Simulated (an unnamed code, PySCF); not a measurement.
# What CCSD(T) cost for C4H8N

C4H8N (SMILES CC#CC[NH3+]) has 13 atoms, and is taken here with a charge of +1 and with spin multiplicity 1. A run at the CCSD(T)/def2-SVP level (110 basis functions) took 7.8 s in the unnamed code, on 2 threads of an Intel Xeon at 2.7 GHz.

Neighbour distances: C–N 1.51 Å, C–C 1.20 to 1.45 Å, N–H 1.03 Å, C–H 1.09 Å. NMR calculations, run with PySCF 2.14.0 (with in-house routines). Settings: density fitting. Each one ran with 1 thread of an AMD EPYC 7B13 (Zen 3).

| Method | Basis | Mean C shielding (ppm) | Mean H shielding (ppm) | HOMO–LUMO gap (eV) |
| --- | --- | --- | --- | --- |
| HCTH407 | cc-pVDZ (110 functions) | 144.0 | 27.91 | 4.82 |
| PBE0 | aug-cc-pVDZ (187 functions) | 146.4 | 27.87 | 6.58 |
| mPW1PW91 | 6-31++G** (138 functions) | 146.7 | 28.01 | 6.52 |

No ratio to HCTH407/cc-pVDZ is drawn for PBE0/aug-cc-pVDZ or mPW1PW91/6-31++G**, since the runs differ in settings.

Another geometry was used too. Neighbour distances: C–N 1.53 Å, C–C 1.21 to 1.45 Å, N–H 1.03 Å, C–H 1.10 Å. Single points, run with the unnamed code. Hardware for each run: 2 threads of an Intel Xeon at 2.7 GHz.

| Method | Basis | Energy (hartree) | Correlation energy (hartree) | Wall time | Notes |
| --- | --- | --- | --- | --- | --- |
| MP2 | def2-TZVPP (267 functions) | −211.23322 | −0.85618 | 5.4 s | 5 frozen orbitals |
| CCSD(T) | def2-SVP (110 functions) | −210.92291 | −0.78054 | 7.8 s | 5 frozen orbitals |

No cost ratio is given, since the runs differ in settings.

Neighbour distances: C–N 1.51 Å, C–C 1.20 to 1.45 Å, N–H 1.03 Å, C–H 1.09 Å. Single point, run with the unnamed code. Settings: def2-SVP (110 functions); no search from other starts. r²SCAN-D4 took 1.3 s on 2 threads of an Intel Xeon at 2.7 GHz. Result: energy −211.39301 hartree.

The CCSD(T)/def2-SVP run was launched with `dft run input.yaml --threads 2 --pin off --max-ram 4350MiB --events-out events.jsonl --progress --plain --runs-dir runs`.

Times are wall-clock times, each measured once on a shared host, where other jobs can slow it. The times of the unnamed code are those of a development build of December 2026. Unless noted, its times include a search for a lower state from other starts. Results belong to these settings; their convergence is not shown here.
